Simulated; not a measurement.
# BSiNH2: results and run times by method

BSiNH2 (SMILES B=N[SiH]) has 5 atoms, and is taken here as neutral and with spin multiplicity 1. A run at the CCSD(T)/def2-TZVPP level (132 basis functions) needed 14 s, on 1 thread of an Arm Neoverse V1.

Neighbour distances: Si–N 1.74 Å, B–N 1.27 Å, Si–H 1.56 Å, B–H 1.19 Å. Single points, computed with an electronic-structure code. Each run used 1 thread of an Arm Neoverse V1.

| Method | Basis | Energy (hartree) | Correlation energy (hartree) | HOMO–LUMO gap (eV) | Dipole (D) | Wall time | Notes |
| --- | --- | --- | --- | --- | --- | --- | --- |
| PBE0 | def2-TZVPD (135 functions) | −370.08021 | – | 3.81 | 1.77 | 4.2 s | also forces |
| CCSD(T) | def2-TZVPP (132 functions) | −369.68651 | −0.43471 | – | – | 14 s | 7 frozen orbitals |

No cost ratio is given, since the runs differ in settings.

Another geometry was used too. Neighbour distances: Si–N 1.72 Å, B–N 1.26 Å, Si–H 1.49 Å, B–H 1.14 Å. Single point, computed with an electronic-structure code. Settings: def2-SVP (56 functions); no search from other starts. r²SCAN-D4 took 1.1 s on 1 thread of an Arm Neoverse V1. Result: energy −370.03478 hartree.

The CCSD(T)/def2-TZVPP run was launched with `dft run input.yaml --threads 1 --pin off --max-ram 2610MiB --events-out events.jsonl --progress --plain --runs-dir runs`.

Times are wall-clock times, each measured once on a shared host, where other jobs can slow it. The times of the program are those of a development build of December 2026. Unless noted, its times include a search for a lower state from other starts. The results hold for the settings shown, and need not be converged.
